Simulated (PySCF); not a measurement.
# What HCTH407 and WP04 cost for C8H18O2

C8H18O2 (SMILES CCC(OC)C(CC)OC) has 28 atoms, and is taken here as neutral and with spin multiplicity 1. An NMR calculation at the WP04/6-31G* level (176 basis functions) took 35 s in PySCF, on 1 thread of an Arm Neoverse V1. Every run below took under a minute.

Neighbour distances: C–O 1.40 to 1.42 Å, C–C 1.52 to 1.55 Å, C–H 1.09 to 1.10 Å. NMR calculation, computed with PySCF 2.14.0 (with in-house routines). Settings: 6-31G* (176 functions); density fitting. WP04 took 35 s on 1 thread of an Arm Neoverse V1. Result: mean C shielding 141.9 ppm, mean H shielding 30.44 ppm, HOMO–LUMO gap 8.72 eV.

Another geometry was used too. Neighbour distances: C–O 1.41 to 1.42 Å, C–C 1.53 to 1.55 Å, C–H 1.09 to 1.11 Å. NMR calculation, run with PySCF 2.14.0 (with in-house routines). Settings: 6-31G* (176 functions); density fitting. HCTH407 took 58 s on 1 thread of an Arm Neoverse V1. Result: mean C shielding 146.7 ppm, mean H shielding 29.98 ppm, HOMO–LUMO gap 6.49 eV.

Times are wall-clock times, each measured once on a host shared with other jobs, which makes it rough. Results belong to these settings; their convergence is not shown here.
